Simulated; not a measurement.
# What HF and r²SCAN cost for AlSi2PH6

AlSi2PH6 (SMILES [AlH2][P](#[SiH])[SiH3]) has 10 atoms, and is taken here as neutral and with spin multiplicity 1. A run at the r²SCAN-D4/def2-SVP level (102 basis functions) took 1.1 s, on 2 threads of an Intel Xeon 6975P-C (Granite Rapids).

Neighbour distances: Si–P 2.21 to 2.23 Å, Al–P 2.28 Å, Si–H 1.46 to 1.50 Å, Al–H 1.55 Å. Single points, run with an electronic-structure code. Each one ran with 2 threads of an Intel Xeon 6975P-C (Granite Rapids).
- r²SCAN-D4 (def2-SVP, 102 functions; no search from other starts): 1.1 s; energy −1165.85672 hartree, HOMO–LUMO gap 2.22 eV
- HF (STO-3G, 42 functions): 0.14 s; energy −1150.58031 hartree

No cost ratio is given, since the runs differ in settings.

The r²SCAN-D4/def2-SVP run was launched with `dft run input.yaml --threads 2 --pin off --max-ram 4350MiB --events-out events.jsonl --progress --plain --runs-dir runs`.

Each time is the wall time of a single run on a shared host, where other jobs can slow it. The times of the program are those of a development build of December 2026. Unless noted, its times include a search for a lower state from other starts. The results hold for the settings shown, and need not be converged.
